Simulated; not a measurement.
# GaBSiHO: results and run times by method

GaBSiHO (SMILES [SiH+]=B[O][Ga]) has 5 atoms, and is taken here with a charge of +1 and with spin multiplicity 1. A run at the CCSD(T)/def2-TZVP level (153 basis functions) finished in 1.7 min, on 1 thread of an AMD EPYC (Zen 3). Every run below took under five minutes.

Neighbour distances: Ga–O 2.15 Å, B–Si 2.08 Å, B–O 1.23 Å, Si–H 1.52 Å. Single points, computed with an electronic-structure code. Each one ran with 1 thread of an AMD EPYC (Zen 3).

| Method | Basis | Energy (hartree) | Correlation energy (hartree) | HOMO–LUMO gap (eV) | Wall time | Notes |
| --- | --- | --- | --- | --- | --- | --- |
| PBE0 | def2-TZVPD (183 functions) | −2314.33700 | – | 3.69 | 21 s | also forces |
| CCSD(T) | def2-TZVP (153 functions) | −2312.79604 | −0.62941 | – | 1.7 min | 16 frozen orbitals |

No cost ratio is given, since the runs differ in settings.

Another geometry was used too. Neighbour distances: Ga–O 2.08 Å, B–Si 1.93 Å, B–O 1.23 Å, Si–H 1.47 Å. Single point, computed with an electronic-structure code. Settings: def2-SVP (83 functions); no search from other starts. r²SCAN-D4 took 4.5 s on 1 thread of an AMD EPYC (Zen 3). Result: energy −2314.25480 hartree, HOMO–LUMO gap 1.28 eV.

The CCSD(T)/def2-TZVP run was launched with `dft run input.yaml --threads 1 --pin off --max-ram 2610MiB --events-out events.jsonl --progress --plain --runs-dir runs`.

Times are wall-clock times, each measured once on a shared host, where other jobs can slow it. The times of the program are those of a development build of December 2026. Unless noted, its times include a search for a lower state from other starts. Results belong to these settings; their convergence is not shown here.
